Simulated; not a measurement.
# CH4BNSi: results and run times by method

CH4BNSi has 8 atoms, and is taken here as neutral and with spin multiplicity 1. A run at the CCSD(T)/def2-TZVPP level (191 basis functions) needed 45 s, on 2 threads of an Arm Neoverse V2. Every run below took under a minute.

Neighbour distances include: Si–C 1.73 Å, C–N 1.40 Å, B–N 1.37 Å, B–C 1.51 Å. Single points, run with an electronic-structure code. Settings: def2-TZVPP (191 functions). Each one ran with 2 threads of an Arm Neoverse V2.

| Method | Energy (hartree) | Correlation energy (hartree) | HOMO–LUMO gap (eV) | Wall time | Notes |
| --- | --- | --- | --- | --- | --- |
| PBE-D4 | −409.26943 | – | – | 2.0 s |  |
| r²SCAN-D4 | −409.47256 | – | – | 4.3 s |  |
| B3LYP-D4 | −409.60705 | – | – | 2.9 s |  |
| PBE0-D4 | −409.30185 | – | 4.20 | 2.8 s |  |
| ωB97M-V | −409.49374 | – | – | 9.0 s |  |
| CCSD(T) | −408.85318 | −0.64086 | – | 45 s | 8 frozen orbitals |

At the same numerical settings on the same kind of machine, r²SCAN-D4 took about 2.1 times as long as PBE-D4, ωB97M-V about 4.4 times and CCSD(T) about 22 times.

The CCSD(T) run was launched with `dft run in.yaml --threads 2 --pin off --events-out ev --progress --plain --max-ram 4352MiB`.

Times are wall-clock times, each measured once on a host shared with other jobs, which makes it rough. The times of the program are those of a development build of December 2026. Unless noted, its times include a search for a lower state from other starts. Results belong to these settings; their convergence is not shown here.
